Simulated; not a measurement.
# How long does CCSDT(Q) take for TiCl?

TiCl has 2 atoms, and is taken here with a charge of +1 and with spin multiplicity 7, which need not be its ground state. A run at the CCSDT(Q)/def2-TZVPP level (106 basis functions) finished in 29 s, on one NVIDIA H100 GPU and 2 threads of an AMD EPYC 7R13 (Zen 3). Every run below took under five minutes.

Neighbour distances: Ti–Cl 2.61 Å. Single points, run with an electronic-structure code.

| Method | Basis | Energy (hartree) | Correlation energy (hartree) | Wall time | Hardware | Notes |
| --- | --- | --- | --- | --- | --- | --- |
| PBE | def2-TZVPP (106 functions) | −1308.58826 | – | 4.0 s | 1 × NVIDIA H100 + 2 threads, AMD EPYC 7R13 (Zen 3) | unrestricted |
| r²SCAN | def2-TZVPP (106 functions) | −1308.94526 | – | 4.8 s | 1 × NVIDIA H100 + 2 threads, AMD EPYC 7R13 (Zen 3) | unrestricted; also forces |
| HF | def2-TZVPP (106 functions) | −1307.39070 | – | 30 s | 1 thread, AMD EPYC 7R13 (Zen 3) | unrestricted |
| B3LYP | def2-TZVPP (106 functions) | −1309.03153 | – | 2.1 s | 1 × NVIDIA H100 + 2 threads, AMD EPYC 7R13 (Zen 3) | unrestricted |
| CAM-B3LYP | def2-TZVPP (106 functions) | −1309.04140 | – | 2.3 s | 1 × NVIDIA H100 + 2 threads, AMD EPYC 7R13 (Zen 3) | unrestricted |
| HSE06 | def2-SVP (49 functions) | −1308.34999 | – | 3.3 s | 1 thread, AMD EPYC 7R13 (Zen 3) | unrestricted |
| B2PLYP | def2-TZVPP (106 functions) | −1308.61831 | – | 2.6 s | 1 × NVIDIA H100 + 2 threads, AMD EPYC 7R13 (Zen 3) | 14 frozen orbitals; unrestricted |
| RPA@PBE | def2-TZVPP (106 functions) | −1307.74508 | −0.38512 | 4.5 s | 1 × NVIDIA H100 + 2 threads, AMD EPYC 7R13 (Zen 3) | 14 frozen orbitals; unrestricted |
| CCSD(T) | def2-TZVPP (106 functions) | −1307.59834 | −0.20763 | 18 s | 1 × NVIDIA H100 + 2 threads, AMD EPYC 7R13 (Zen 3) | 14 frozen orbitals; unrestricted |
| CCSD(T) | def2-QZVPP (163 functions) | −1307.64421 | −0.22360 | 35 s | 1 × NVIDIA H100 + 2 threads, AMD EPYC 7R13 (Zen 3) | 14 frozen orbitals; unrestricted |
| CCSDT(Q) | def2-TZVPP (106 functions) | −1307.60018 | −0.20947 | 29 s | 1 × NVIDIA H100 + 2 threads, AMD EPYC 7R13 (Zen 3) | 14 frozen orbitals; unrestricted |
| CCSDTQ | def2-SVP (49 functions) | −1307.24966 | −0.14924 | 4.4 min | 1 × NVIDIA H100 + 2 threads, AMD EPYC 7R13 (Zen 3) | 14 frozen orbitals; restricted open-shell |

No ratio to PBE/def2-TZVPP is drawn for the higher levels, because of different hardware or settings or searches for a lower state. CCSDT(Q)/def2-TZVPP lies 1.84 millihartree below CCSD(T)/def2-TZVPP.

The CCSDT(Q)/def2-TZVPP run was launched with `dft run in.yaml --threads 2 --pin off --events-out ev --progress --plain --max-ram 15360MiB --backend cuda --devices 0, --max-vram 18GiB`.

Each time is the wall time of a single run on a host shared with other jobs, which makes it rough. Other jobs may have used the GPU too. The program was a development build of December 2026, and later builds may differ in speed. Unless noted, its times include a search for a lower state from other starts. The results hold for the settings shown, and need not be converged.
